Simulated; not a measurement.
# Timings for C4H7BrO2: HF and r²SCAN

C4H7BrO2 (SMILES C=C(Br)OCOC) has 14 atoms, and is taken here as neutral and with spin multiplicity 1. A run at the r²SCAN-D4/def2-SVP level (151 basis functions) needed 2.4 s, on 4 threads of an Arm Neoverse V1. Every run below took under ten seconds.

Neighbour distances: C–Br 1.90 Å, C–O 1.34 to 1.42 Å, C–C 1.32 Å, C–H 1.07 to 1.11 Å. Single points, computed with an electronic-structure code. Each one ran with 4 threads of an Arm Neoverse V1.

| Method | Basis | Energy (hartree) | Wall time | Notes |
| --- | --- | --- | --- | --- |
| r²SCAN-D4 | def2-SVP (151 functions) | −2880.47035 | 2.4 s | no search from other starts |
| HF | STO-3G (55 functions) | −2846.00363 | 0.26 s |  |

No cost ratio is given, since the runs differ in settings.

The r²SCAN-D4/def2-SVP run was launched with `dft run input.yaml --threads 4 --pin off --max-ram 7830MiB --events-out events.jsonl --progress --plain --runs-dir runs`.

Each time is the wall time of a single run on a shared host, where other jobs can slow it. The times of the program are those of a development build of December 2026. Unless noted, its times include a search for a lower state from other starts. Results belong to these settings; their convergence is not shown here.
